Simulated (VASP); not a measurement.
# Ca2CrO4: results and run times by method

The system is a crystal of composition Ca2CrO4. A run at the r²SCAN level (7 atoms, 6×6×6 k mesh) took 39 min in VASP, with 1 MPI rank on an AMD EPYC (Zen 5).

Cell: 7 atoms, space group I4/mmm, edges of 3.689, 3.689 and 6.590 Å, angles of 73.7°, 73.7° and 90°, 11.76 Å³ per atom. Single points with forces, stress and populations, run with VASP 6.6.1. Settings: plane waves to 520 eV with PAW (Ca_sv, Cr_pv, O); spin-polarised. Each one ran with 1 MPI rank on an AMD EPYC (Zen 5).

| Method | k mesh | Gap (eV) | Pressure (GPa) | Largest force (eV/Å) | Net moment (μB) | Wall time |
| --- | --- | --- | --- | --- | --- | --- |
| PBEsol | 8×8×8 | none | −4.0 | 0.174 | 1.91 | 5.8 min |
| r²SCAN | 6×6×6 | none | −0.9 | 0.223 | 2.00 | 39 min |

No cost ratio is given, since the runs differ in settings. The time of r²SCAN includes a first step with PBE, which took 3.0 min.

Each step of the r²SCAN run was launched with `mpirun -np 1 vasp_std > vasp.out`.

Each time is the wall time of a single run on a shared host, where other jobs can slow it. The results hold for the settings shown, and need not be converged.
